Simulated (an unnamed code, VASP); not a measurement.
# Timings for Hg6Cd6Te12: HSE06 and more

The system is an interface cell of composition Hg6Cd6Te12. A run at the HSE06 level (24 atoms, 4×4×1 k mesh) needed 77 s in the unnamed code, on one NVIDIA H100 GPU and 4 threads of an AMD EPYC 7R13 (Zen 3).

Cell: 24 atoms, edges of 4.589, 4.589 and 39.082 Å, angles of 90°. Single points with forces, populations, fields on a grid and analysis of states, computed with the unnamed code. Settings: a 4×4×1 k mesh; no spin polarisation. Each run used one NVIDIA H100 GPU and 4 threads of an AMD EPYC 7R13 (Zen 3).
- r²SCAN (plane waves to 500 eV with PAW): 7.8 s; gap 0.15 eV, largest force 0.033 eV/Å
- HSE06 (plane waves to 420 eV with PAW): 77 s; gap 0.51 eV, largest force 0.024 eV/Å

No cost ratio is given, since the runs differ in settings.

Another structure of this composition: 24 atoms, edges of 4.589, 4.589 and 45.089 Å, angles of 90°, 90° and 120°. Single point with forces and stress, run with VASP 6.6.1. Settings: plane waves to 400 eV with PAW (Cd, Hg, Te); a 6×6×1 k mesh; no spin polarisation; PBEsol. Result: no gap, largest force 0.006 eV/Å.

The HSE06 run was launched with `dft run in.yaml --threads 4 --pin off --max-ram 42750MiB --runs-dir r --events-out ev --progress --plain --backend cuda --devices 0, --max-vram 37GiB`.

Each time is the wall time of a single run on a host shared with other jobs, which makes it rough. Other jobs may have used the GPU too. The unnamed code was a development build of December 2026, and later builds may differ in speed. Gaps lie between the cell's highest filled and lowest empty level on the k mesh. Results belong to these settings; their convergence is not shown here.
